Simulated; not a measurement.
# Rb2TeBr6: results and run times by method

The system is a crystal of composition Rb2TeBr6. A run at the r²SCAN level (9 atoms, 6×6×6 k mesh) took 73 s, on 2 threads of an Arm Neoverse V1.

Cell: 9 atoms, space group I4/m, edges of 7.644, 7.644 and 7.704 Å, angles of 119.7°, 119.7° and 90°, 35.64 Å³ per atom. Single points with forces, stress, Bader charges and fields on a grid, computed with an electronic-structure code. Settings: plane waves to 500 eV with PAW; a 6×6×6 k mesh; no spin polarisation. Each one ran with 2 threads of an Arm Neoverse V1.
- PBEsol: 65 s; gap 1.96 eV, pressure −0.5 GPa, largest force 0.055 eV/Å
- r²SCAN: 73 s; gap 2.20 eV, pressure 0.1 GPa, largest force 0.031 eV/Å

No cost ratio is given, since the runs differ in settings. The gap is 0.24 eV wider with r²SCAN than with PBEsol.

Starting cell: 9 atoms, space group I4/m, edges of 7.634 Å, angles of 121.2°, 121.2° and 87.9°, 34.30 Å³ per atom. Relaxation of cell and atoms, computed with an electronic-structure code. Further output: fields on a grid. Settings: plane waves to 500 eV with PAW; a 4×4×4 k mesh; no spin polarisation. r²SCAN+rVV10 took 92 s on 4 threads of an Arm Neoverse V1. Result: relaxed volume 34.04 Å³/atom, gap 2.12 eV.

The r²SCAN run was launched with `dft run input.yaml --threads 2 --pin off --max-ram 4096MiB --backend cpu --events-out ev --progress --plain --runs-dir out`.

Each time is the wall time of a single run on a shared host, where other jobs can slow it. The times of the program are those of a development build of December 2026. Gaps are read on the k mesh, which can miss the band edges. The results hold for the settings shown, and need not be converged.
